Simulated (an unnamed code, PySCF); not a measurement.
# C3H6N2O2Si at 4 levels of theory: results, times and hardware

C3H6N2O2Si (SMILES C[SiH2]Oc1ncno1) has 14 atoms, and is taken here as neutral and with spin multiplicity 1. A run at the CCSD(T)/def2-SVP level (146 basis functions) needed 33 s in the unnamed code, on 4 threads of an Arm Neoverse V2.

Neighbour distances include: Si–O 1.73 Å, Si–C 1.86 Å, N–O 1.41 Å, C–O 1.30 to 1.33 Å. Single points, computed with the unnamed code. Hardware for each run: 4 threads of an Arm Neoverse V2.

| Method | Basis | Energy (hartree) | Correlation energy (hartree) | Wall time | Notes |
| --- | --- | --- | --- | --- | --- |
| MP2 | def2-TZVPP (343 functions) | −666.28029 | −1.45833 | 8.1 s | 12 frozen orbitals |
| CCSD(T) | def2-SVP (146 functions) | −665.53471 | −1.26588 | 33 s | 12 frozen orbitals |

No cost ratio is given, since the runs differ in settings.

Another geometry was used too. Neighbour distances include: Si–O 1.68 Å, Si–C 1.89 Å, N–O 1.37 Å, C–O 1.29 to 1.34 Å. NMR calculation with field gradients and fields on a grid, run with PySCF 2.14.0 (with in-house routines). Settings: pcSseg-1 (173 functions); density fitting; PBE0. Result: mean C shielding 73.7 ppm, mean H shielding 28.27 ppm, HOMO–LUMO gap 7.56 eV.

Another geometry was used too. Neighbour distances include: Si–O 1.67 Å, Si–C 1.89 Å, N–O 1.37 Å, C–O 1.28 to 1.34 Å. Single point, run with the unnamed code. Settings: def2-SVP (146 functions); no search from other starts. r²SCAN-D4 took 1.6 s on 4 threads of an Arm Neoverse V2. Result: energy −666.77029 hartree.

The CCSD(T)/def2-SVP run was launched with `dft run input.yaml --threads 4 --pin off --max-ram 7830MiB --events-out events.jsonl --progress --plain --runs-dir runs`.

Each time is the wall time of a single run on a shared host, where other jobs can slow it. The times of the unnamed code are those of a development build of December 2026. Unless noted, its times include a search for a lower state from other starts. The results hold for the settings shown, and need not be converged.
